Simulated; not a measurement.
# Timings for Si21H28: PBE and PBE0

Si21H28 has 49 atoms, and is taken here as neutral and with spin multiplicity 3, which need not be its ground state. A run at the PBE0-D4/def2-SVP level (518 basis functions) finished in 30 s, on one NVIDIA H100 GPU and 2 threads of an AMD EPYC 7R13 (Zen 3).

Neighbour distances: Si–Si 2.35 to 2.37 Å, Si–H 1.51 Å. Single points, computed with an electronic-structure code. Settings: def2-SVP (518 functions); unrestricted; no search from other starts; density fitting. Hardware for each run: one NVIDIA H100 GPU and 2 threads of an AMD EPYC 7R13 (Zen 3).
- PBE-D4 (started from an earlier run): 16 s; energy −6091.36759 hartree
- PBE0-D4: 30 s; energy −6091.96936 hartree

No ratio is drawn from the two times, since the runs differ in settings.

The PBE0-D4 run was launched with `dft run in.yaml --threads 2 --pin off --events-out ev --progress --plain --max-ram 20480MiB --backend cuda --devices 0, --max-vram 18GiB`.

Each time is the wall time of a single run on a host shared with other jobs, which makes it rough. Other jobs may have used the GPU too. The program was a development build of December 2026, and later builds may differ in speed. Results belong to these settings; their convergence is not shown here.
